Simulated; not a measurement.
# What PBE and CCSD(T) cost for C2H6KO

C2H6KO has 10 atoms, and is taken here with a charge of +1 and with spin multiplicity 1. A run at the CCSD(T)/def2-TZVPPD level (252 basis functions) took 2.0 min, on 4 threads of an Arm Neoverse V2. Every run below took under five minutes.

Neighbour distances: K–O 2.33 Å, K–C 3.35 Å, C–O 1.42 Å, C–H 1.09 Å. Single points, computed with an electronic-structure code. Settings: def2-TZVPPD (252 functions). Each one ran with 4 threads of an Arm Neoverse V2.
- PBE-D4: 2.3 s; energy −754.44806 hartree
- r²SCAN-D4: 4.2 s; energy −754.73695 hartree
- B3LYP-D4: 2.9 s; energy −754.88957 hartree
- PBE0-D4: 2.8 s; energy −754.51312 hartree, HOMO–LUMO gap 7.50 eV
- ωB97M-V: 11 s; energy −754.76059 hartree
- CCSD(T) (8 frozen orbitals): 2.0 min; energy −753.98169 hartree, correlation energy −0.82095 hartree

With matching settings and hardware, r²SCAN-D4 took about 1.9 times as long as PBE-D4, ωB97M-V about 4.9 times and CCSD(T) about 53 times.

The CCSD(T) run was launched with `dft run in.yaml --threads 4 --pin off --events-out ev --progress --plain --max-ram 9574MiB`.

Each time is the wall time of a single run on a shared host, where other jobs can slow it. The program was a development build of December 2026, and later builds may differ in speed. Unless noted, its times include a search for a lower state from other starts. Results belong to these settings; their convergence is not shown here.
